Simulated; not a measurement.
MgSiH: results and run times by method

MgSiH has 3 atoms, and is taken here as neutral and with spin multiplicity 4, which need not be its ground state. A run at the CCSD(T)/def2-QZVPP level (163 basis functions) took 6.5 s, on 4 threads of an Arm Neoverse V1. Every run below took under a minute.

Neighbour distances: Mg–Si 2.61 Å, Mg–H 1.71 Å. Single points, run with an electronic-structure code.

Method     Basis                       Energy (hartree)  Correlation energy (hartree)  Dipole (D)  Wall time  Hardware                    Notes
PBE        6-31G (28 functions)        −489.73995        –                             –           0.88 s     1 thread, Arm Neoverse V2   unrestricted
r²SCAN     6-31G (28 functions)        −489.96267        –                             0.77        2.4 s      1 thread, Arm Neoverse V2   unrestricted; also forces
HF         6-31G (28 functions)        −489.00896        –                             –           0.30 s     1 thread, Arm Neoverse V2   unrestricted
B3LYP      6-31G (28 functions)        −490.05233        –                             –           1.2 s      1 thread, Arm Neoverse V2   unrestricted
CAM-B3LYP  6-31G (28 functions)        −490.00982        –                             –           1.4 s      1 thread, Arm Neoverse V2   unrestricted
HSE06      6-31G (28 functions)        −489.77551        –                             –           1.1 s      1 thread, Arm Neoverse V2   unrestricted
B2PLYP     6-31G (28 functions)        −489.75324        –                             –           1.1 s      1 thread, Arm Neoverse V2   10 frozen orbitals; unrestricted
RPA@PBE    6-31G (28 functions)        −489.09837        −0.10552                      –           1.0 s      1 thread, Arm Neoverse V2   10 frozen orbitals; unrestricted
CCSD(T)    6-31G (28 functions)        −489.06117        −0.05221                      –           0.70 s     1 thread, Arm Neoverse V2   10 frozen orbitals; unrestricted; also forces
CCSD(T)    def2-QZVPP (163 functions)  −489.20938        −0.14045                      –           6.5 s      4 threads, Arm Neoverse V1  10 frozen orbitals; unrestricted
CCSDT(Q)   6-31G (28 functions)        −489.06171        −0.05275                      –           1.7 s      1 thread, Arm Neoverse V2   10 frozen orbitals; unrestricted
CCSDTQ     6-31G (28 functions)        −489.06172        −0.05275                      –           11 s       1 thread, Arm Neoverse V2   10 frozen orbitals; unrestricted
full CI    6-31G (28 functions)        −489.06172        –                             –           3.7 s      1 thread, Arm Neoverse V2   10 frozen orbitals; restricted open-shell

No ratio to PBE/6-31G is drawn for the higher levels, because of different hardware or settings or searches for a lower state. CCSDTQ/6-31G lies 0.55 millihartree below CCSD(T)/6-31G.

The CCSD(T)/def2-QZVPP run was launched with:
    dft run in.yaml --threads 4 --pin off --events-out ev --progress --plain --max-ram 9574MiB

Each time is the wall time of a single run on a shared host, where other jobs can slow it. The program was a development build of December 2026, and later builds may differ in speed. Unless noted, its times include a search for a lower state from other starts. The results hold for the settings shown, and need not be converged.
